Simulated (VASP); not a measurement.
# Si15C: results and run times by method

The system is a periodic cell of composition Si15C. A run at the HSE06 level (64 atoms, 1×1×1 k mesh) took 7.0 min in VASP, on one NVIDIA H100 GPU and 4 MPI ranks on an AMD EPYC 7R13 (Zen 3).

Cell: 64 atoms, space group R3m, edges of 10.618 Å, angles of 90°, 18.71 Å³ per atom. Single points with forces and stress, computed with VASP 6.6.1. Settings: plane waves to 520 eV with PAW (C, Si); no spin polarisation.

| Method | k mesh | Gap (eV) | Pressure (GPa) | Largest force (eV/Å) | Wall time | Hardware | Notes |
| --- | --- | --- | --- | --- | --- | --- | --- |
| PBEsol | 1×1×1 shifted | – | 0.1 | 0.031 | 12 min | 1 MPI rank, Intel Xeon Platinum 8259CL (Cascade Lake) | also fields on a grid |
| r²SCAN | 1×1×1 | – | 0.9 | 0.391 | 34 min | 1 MPI rank, Intel Xeon Platinum 8259CL (Cascade Lake) |  |
| HSE06 | 1×1×1 | 0.83 | 0.2 | 0.274 | 7.0 min | 1 × NVIDIA H100 + 4 MPI ranks, AMD EPYC 7R13 (Zen 3) | PRECFOCK = Fast; also fields on a grid |

No ratio to PBEsol is drawn for r²SCAN or HSE06, since the runs differ in hardware or settings. The times of r²SCAN and HSE06 include a first step with PBE, which took 8.5 min and 89 s. A busy host probably lengthened the run of HSE06.

Each step of the HSE06 run was launched with `mpirun -np 4 vasp_gam > vasp.out`.

Times are wall-clock times, each measured once on a shared host, where other jobs can slow it. Other jobs may have used the GPU too. Gaps are read on the k mesh, which can miss the band edges. Results belong to these settings; their convergence is not shown here.
